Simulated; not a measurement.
# The cost of calculations on AlH3ClF

AlH3ClF has 6 atoms, and is taken here as neutral and with spin multiplicity 1. A run at the CCSD(T)/def2-TZVPP level (157 basis functions) finished in 11 s, on 2 threads of an Intel Xeon Platinum 8488C (Sapphire Rapids). Every run below took under a minute.

Neighbour distances: Al–Cl 2.62 Å, Al–F 1.67 Å, Cl–H 1.29 Å, Al–H 1.58 Å. Single points, computed with an electronic-structure code. Each run used 2 threads of an Intel Xeon Platinum 8488C (Sapphire Rapids).

| Method | Basis | Energy (hartree) | Correlation energy (hartree) | HOMO–LUMO gap (eV) | Wall time | Notes |
| --- | --- | --- | --- | --- | --- | --- |
| LDA | def2-TZVPP (157 functions) | −801.20155 | – | – | 0.60 s |  |
| PBE-D4 | def2-TZVPP (157 functions) | −803.98581 | – | – | 1.0 s |  |
| B97M-V | def2-TZVPP (157 functions) | −804.20441 | – | – | 3.3 s |  |
| r²SCAN-D4 | def2-TZVPP (157 functions) | −804.31305 | – | – | 1.8 s |  |
| HF | STO-3G (26 functions) | −793.37000 | – | – | 0.10 s |  |
| B3LYP-D4 | def2-TZVPP (157 functions) | −804.46319 | – | – | 1.3 s |  |
| PBE0-D4 | def2-TZVPP (157 functions) | −804.04828 | – | 7.92 | 1.4 s |  |
| ωB97M-V | def2-TZVPP (157 functions) | −804.34022 | – | – | 3.6 s |  |
| PBE-QIDH | def2-TZVPP (157 functions) | −803.86708 | – | – | 2.3 s | 11 frozen orbitals |
| MP2 | def2-QZVPP (287 functions) | −803.36686 | −0.60012 | – | 6.5 s | 11 frozen orbitals |
| RPA@PBE | def2-TZVPP (157 functions) | −803.60728 | −0.90635 | – | 1.9 s | 11 frozen orbitals |
| CCSD(T) | def2-TZVPP (157 functions) | −803.34118 | −0.59999 | – | 11 s | 11 frozen orbitals |

On like hardware and at like settings, PBE-QIDH/def2-TZVPP took about 2.3 times as long as PBE-D4/def2-TZVPP, RPA@PBE/def2-TZVPP about 1.9 times and CCSD(T)/def2-TZVPP about 11 times. No ratio to PBE-D4/def2-TZVPP is drawn for MP2/def2-QZVPP, since the runs differ in settings.

The CCSD(T)/def2-TZVPP run was launched with `dft run in.yaml --threads 2 --pin off --events-out ev --progress --plain --max-ram 4352MiB`.

Times are wall-clock times, each measured once on a host shared with other jobs, which makes it rough. The program was a development build of December 2026, and later builds may differ in speed. Unless noted, its times include a search for a lower state from other starts. Results belong to these settings; their convergence is not shown here.
